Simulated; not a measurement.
# TmSe: results and run times by method

The system is a crystal of composition TmSe. A run at the r²SCAN level (2 atoms, 6×6×6 k mesh) needed 6.7 s, on 2 threads of an Intel Xeon 6975P-C (Granite Rapids).

Cell: 2 atoms, space group Fm-3m, edges of 3.988 Å, angles of 60°, 22.43 Å³ per atom. Single points with forces, stress and populations, computed with an electronic-structure code. Settings: a 6×6×6 k mesh.
- LDA+U (plane waves to 420 eV with PAW; U = 7 eV on Tm; no spin polarisation): 1.9 s on 2 threads of an Intel Xeon Platinum 8488C (Sapphire Rapids); no gap, pressure 3.5 GPa
- PBE+U (plane waves to 420 eV with PAW; U = 8 eV on Tm; no spin polarisation): 1.6 s on 2 threads of an AMD EPYC 9R14 (Zen 4); no gap, pressure 10.8 GPa
- r²SCAN (plane waves to 500 eV with PAW; spin-polarised): 6.7 s on 2 threads of an Intel Xeon 6975P-C (Granite Rapids); no gap, pressure 6.4 GPa, net moment 1.30 μB

No ratio to PBE+U is drawn for r²SCAN, since the runs differ in hardware and settings.

The r²SCAN run was launched with `dft run input.yaml --threads 2 --pin off --max-ram 3072MiB --backend cpu --events-out ev --progress --plain --runs-dir out`.

Times are wall-clock times, each measured once on a shared host, where other jobs can slow it. The program was a development build of December 2026, and later builds may differ in speed. Some runs may not have reached the lowest state. Results belong to these settings; their convergence is not shown here.
